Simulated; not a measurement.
# What PBE and B2PLYP cost for C15H24N3O3V

C15H24N3O3V has 46 atoms, and is taken here with a charge of −1 and with spin multiplicity 4, which need not be its ground state. A run at the B2PLYP/def2-TZVP level (840 basis functions) finished in 21 s, on one NVIDIA H100 GPU and 2 threads of an AMD EPYC 7R13 (Zen 3), building on an earlier run. Every run below took under a minute.

Neighbour distances include: V–O 1.97 to 2.00 Å, V–N 2.00 to 2.04 Å, C–O 1.28 to 1.29 Å, C–N 1.32 to 1.34 Å. Single points, computed with an electronic-structure code. Settings: def2-TZVP (840 functions); unrestricted; no search from other starts; density fitting. Hardware for each run: one NVIDIA H100 GPU and 2 threads of an AMD EPYC 7R13 (Zen 3).
- PBE-D4 (started from an earlier run): 11 s; energy −1919.22085 hartree
- B97M-V (started from an earlier run): 17 s; energy −1920.29741 hartree
- r²SCAN-D4 (started from an earlier run): 16 s; energy −1920.04583 hartree
- HF (started from an earlier run): 9.5 s; energy −1913.33871 hartree
- PBE0-D4: 14 s; energy −1919.26544 hartree
- B2PLYP (26 frozen orbitals; started from an earlier run): 21 s; energy −1919.54395 hartree

No ratio to PBE-D4 is drawn for the higher levels, because of different settings or a start from an earlier run. The highest filled level lies above zero in at least one run, where the extra charge is then held only by the finite basis.

The B2PLYP run was launched with `dft run in.yaml --threads 2 --pin off --events-out ev --progress --plain --max-ram 20480MiB --backend cuda --devices 0, --max-vram 18GiB`.

Each time is the wall time of a single run on a host shared with other jobs, which makes it rough. Other jobs may have used the GPU too. The times of the program are those of a development build of December 2026. Results belong to these settings; their convergence is not shown here.
